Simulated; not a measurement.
# Timings for B64N63S: PBE, HSE06 and more

The system is a supercell of composition B64N63S with a charge of −1 per cell. A run at the HSE06 level (128 atoms, 1×1×1 shifted k mesh) needed 17 s, on one NVIDIA H100 GPU and 4 threads of an AMD EPYC 7R13 (Zen 3), building on an earlier run. Every run below took under a minute.

Cell: 128 atoms, edges of 9.953, 9.953 and 12.991 Å, angles of 90°, 90° and 120°, 8.71 Å³ per atom. Single points with forces, run with an electronic-structure code. Settings: no spin polarisation. Each one ran with one NVIDIA H100 GPU and 4 threads of an AMD EPYC 7R13 (Zen 3).

| Method | Basis | k mesh | Gap (eV) | Largest force (eV/Å) | Wall time | Notes |
| --- | --- | --- | --- | --- | --- | --- |
| PBE | PAW (an earlier set), 420 eV | 2×2×2 shifted | 1.71 | 0.105 | 8.1 s | started from an earlier run; also populations and analysis of states |
| r²SCAN | PAW (an earlier set), 500 eV | 1×1×1 shifted | 2.01 | 0.088 | 2.4 s |  |
| HSE06 | PAW (an earlier set), 420 eV | 1×1×1 shifted | 2.50 | 0.115 | 17 s | started from an earlier run; also populations and analysis of states |

No ratio to PBE is drawn for r²SCAN or HSE06, since the runs differ in settings.

Each time is the wall time of a single run on a host shared with other jobs, which makes it rough. Other jobs may have used the GPU too. The times of the program are those of a development build of December 2026. Gaps lie between the cell's highest filled and lowest empty level on the k mesh. The 1×1×1 mesh is coarse, and a denser one would cost more. The results hold for the settings shown, and need not be converged.
